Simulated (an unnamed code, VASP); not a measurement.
# Zr6Co4Si8O12 at 2 levels of theory: results, times and hardware

The system is an interface cell of composition Zr6Co4Si8O12. A relaxation of the atoms at the r²SCAN+rVV10 level (30 atoms, 12×6×1 k mesh) finished in 55 s in the unnamed code, on one NVIDIA H100 GPU and 2 threads of an AMD EPYC 7R13 (Zen 3).

Starting cell: 30 atoms, edges of 3.601, 6.311 and 26.250 Å, angles of 90°. Relaxation of the atoms, computed with the unnamed code. Settings: plane waves to 500 eV with PAW (an earlier set); a 12×6×1 k mesh; no spin polarisation. r²SCAN+rVV10 took 55 s on one NVIDIA H100 GPU and 2 threads of an AMD EPYC 7R13 (Zen 3). Result: no gap.

Another structure of this composition: 30 atoms, edges of 3.556, 6.231 and 26.124 Å, angles of 90°. Single point with forces and stress, run with VASP 6.6.1. Settings: plane waves to 520 eV with PAW (Co, O, Si, Zr_sv); a 7×4×1 k mesh; no spin polarisation; LDA. Result: no gap, largest force 0.118 eV/Å.

A busy host probably lengthened the run of LDA.

Times are wall-clock times, each measured once on a host shared with other jobs, which makes it rough. Other jobs may have used the GPU too. The times of the unnamed code are those of a development build of December 2026. The results hold for the settings shown, and need not be converged.
